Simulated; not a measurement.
# What HF and r²SCAN cost for GeSi2H2F

GeSi2H2F (SMILES F[Si]([SiH])=[GeH-]) has 6 atoms, and is taken here with a charge of −1 and with spin multiplicity 1. A run at the r²SCAN-D4/def2-SVPD level (125 basis functions) took 3.6 s, on 2 threads of an Intel Xeon Platinum 8259CL (Cascade Lake). Every run below took under ten seconds.

Neighbour distances include: Ge–Si 2.26 Å, Si–Si 2.21 Å, Si–F 1.78 Å, Ge–H 1.74 Å. Single points, run with an electronic-structure code. Each run used 2 threads of an Intel Xeon Platinum 8259CL (Cascade Lake).
- r²SCAN-D4 (def2-SVPD, 125 functions; no search from other starts): 3.6 s; energy −2756.45914 hartree, HOMO–LUMO gap 1.36 eV
- HF (STO-3G, 43 functions): 0.54 s; energy −2721.85212 hartree

No ratio is drawn from the two times, since the runs differ in settings.

The r²SCAN-D4/def2-SVPD run was launched with `dft run input.yaml --threads 2 --pin off --max-ram 4350MiB --events-out events.jsonl --progress --plain --runs-dir runs`.

Each time is the wall time of a single run on a shared host, where other jobs can slow it. The times of the program are those of a development build of December 2026. Unless noted, its times include a search for a lower state from other starts. The results hold for the settings shown, and need not be converged.
